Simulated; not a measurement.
# BeTiTe3 at 2 levels of theory: results, times and hardware

The system is a crystal of composition BeTiTe3. A run at the r²SCAN level (5 atoms, 4×4×4 k mesh) needed 21 s, on 1 thread of an Intel Xeon Platinum 8259CL (Cascade Lake).

Starting cell: 5 atoms, space group Amm2, edges of 4.408, 4.556 and 4.556 Å, angles of 89.5°, 90° and 90°, 18.30 Å³ per atom. Relaxation of cell and atoms, run with an electronic-structure code. Settings: plane waves to 420 eV with PAW; a 4×4×4 k mesh; no spin polarisation. PBE took 5.8 min on 1 thread of an Arm Neoverse V1. Result: relaxed volume 25.12 Å³/atom, no gap.

Another cell: 5 atoms, space group Amm2, edges of 4.398, 4.498 and 4.498 Å, angles of 89.7°, 90° and 90°, 17.80 Å³ per atom. Single point with forces and stress, computed with an electronic-structure code. Settings: plane waves to 500 eV with PAW; a 4×4×4 k mesh; no spin polarisation. r²SCAN took 21 s on 1 thread of an Intel Xeon Platinum 8259CL (Cascade Lake). Result: no gap, pressure 77.4 GPa, largest force 10.558 eV/Å.

The forces show that the atoms are well away from equilibrium.

The r²SCAN run was launched with `dft run input.yaml --threads 1 --pin off --max-ram 2560MiB --backend cpu --events-out ev --progress --plain --runs-dir out`.

Each time is the wall time of a single run on a host shared with other jobs, which makes it rough. The times of the program are those of a development build of December 2026. The results hold for the settings shown, and need not be converged.
